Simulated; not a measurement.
# Timings for C3H7InO: BLYP, CCSD(T) and more

C3H7InO (SMILES C=[CH][In]([CH3])[OH]) has 12 atoms, and is taken here as neutral and with spin multiplicity 1. A run at the CCSD(T)/def2-TZVPP level (272 basis functions) took 90 s, on 4 threads of an Intel Xeon 6975P-C (Granite Rapids). Every run below took under five minutes.

Neighbour distances include: In–O 2.01 Å, In–C 2.12 to 2.14 Å, C–C 1.33 Å, O–H 0.96 Å. Single points, computed with an electronic-structure code. Settings: core potential. Each run used 4 threads of an Intel Xeon 6975P-C (Granite Rapids).

| Method | Basis | Energy (hartree) | Correlation energy (hartree) | HOMO–LUMO gap (eV) | Dipole (D) | Wall time | Notes |
| --- | --- | --- | --- | --- | --- | --- | --- |
| BLYP-D4 | def2-TZVPP (272 functions) | −383.85259 | – | 4.27 | – | 1.5 s |  |
| revPBE-D4 | def2-TZVPP (272 functions) | −383.96637 | – | 4.32 | – | 1.6 s |  |
| B97M-V | def2-TZVPP (272 functions) | −383.93124 | – | 4.73 | – | 4.7 s |  |
| r²SCAN-D4 | def2-TZVPP (272 functions) | −383.91291 | – | 4.80 | 2.16 | 2.9 s | also forces |
| CAM-B3LYP-D4 | def2-TZVPP (272 functions) | −383.84329 | – | 8.61 | – | 2.5 s |  |
| HSE06-D4 | def2-TZVPP (272 functions) | −383.71496 | – | 5.66 | – | 2.2 s |  |
| PBE0-D4 | def2-TZVPP (272 functions) | −383.72749 | – | 6.42 | – | 2.0 s |  |
| B2PLYP | def2-TZVPP (272 functions) | −383.57964 | – | – | – | 4.1 s | 8 frozen orbitals |
| MP2 | def2-QZVPP (520 functions) | −383.10290 | −1.28252 | – | – | 15 s | 8 frozen orbitals |
| RPA@PBE | def2-TZVPP (272 functions) | −383.37264 | −1.62702 | – | – | 4.5 s | 8 frozen orbitals |
| CCSD(T) | def2-TZVPP (272 functions) | −382.91850 | −1.10892 | – | – | 90 s | 8 frozen orbitals |

With matching settings and hardware, B2PLYP/def2-TZVPP took about 2.7 times as long as BLYP-D4/def2-TZVPP, RPA@PBE/def2-TZVPP about 3.0 times and CCSD(T)/def2-TZVPP about 60 times. No ratio to BLYP-D4/def2-TZVPP is drawn for r²SCAN-D4/def2-TZVPP or MP2/def2-QZVPP, since the runs differ in settings.

The CCSD(T)/def2-TZVPP run was launched with `dft run in.yaml --threads 4 --pin off --events-out ev --progress --plain --max-ram 10444MiB`.

Times are wall-clock times, each measured once on a shared host, where other jobs can slow it. The program was a development build of December 2026, and later builds may differ in speed. Unless noted, its times include a search for a lower state from other starts. Results belong to these settings; their convergence is not shown here.
